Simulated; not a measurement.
The cost of calculations on CH7GaN2

CH7GaN2 has 11 atoms, and is taken here as neutral and with spin multiplicity 3, which need not be its ground state. A run at the MP2/def2-QZVPP level (470 basis functions) finished in 53 s, on 4 threads of an Arm Neoverse V2. Every run below took under five minutes.

Neighbour distances include: Ga–N 2.12 Å, Ga–C 2.01 Å, C–N 1.45 to 1.53 Å, Ga–H 1.55 to 1.56 Å. Single point, computed with an electronic-structure code. Settings: def2-QZVPP (470 functions); unrestricted. MP2 (12 frozen orbitals) took 53 s on 4 threads of an Arm Neoverse V2. Result: energy −2075.12140 hartree, correlation energy −1.11396 hartree.

Another geometry was used too. Neighbour distances include: Ga–N 2.05 Å, Ga–C 1.91 Å, C–N 1.50 to 1.57 Å, Ga–H 1.49 to 1.55 Å. The geometry need not be a minimum. Single point with forces, computed with an electronic-structure code. Settings: aug-cc-pVTZ (358 functions); restricted open-shell; no search from other starts. B3LYP5 took 63 s on 4 threads of an Arm Neoverse V1. Result: energy −2076.24999 hartree, dipole 3.78 D.

The MP2/def2-QZVPP run was launched with:
    dft run input.yaml --threads 4 --pin off --max-ram 10800MiB --backend cpu --events-out ev --progress --plain --runs-dir out

Times are wall-clock times, each measured once on a shared host, where other jobs can slow it. The program was a development build of December 2026, and later builds may differ in speed. Unless noted, its times include a search for a lower state from other starts. The results hold for the settings shown, and need not be converged.
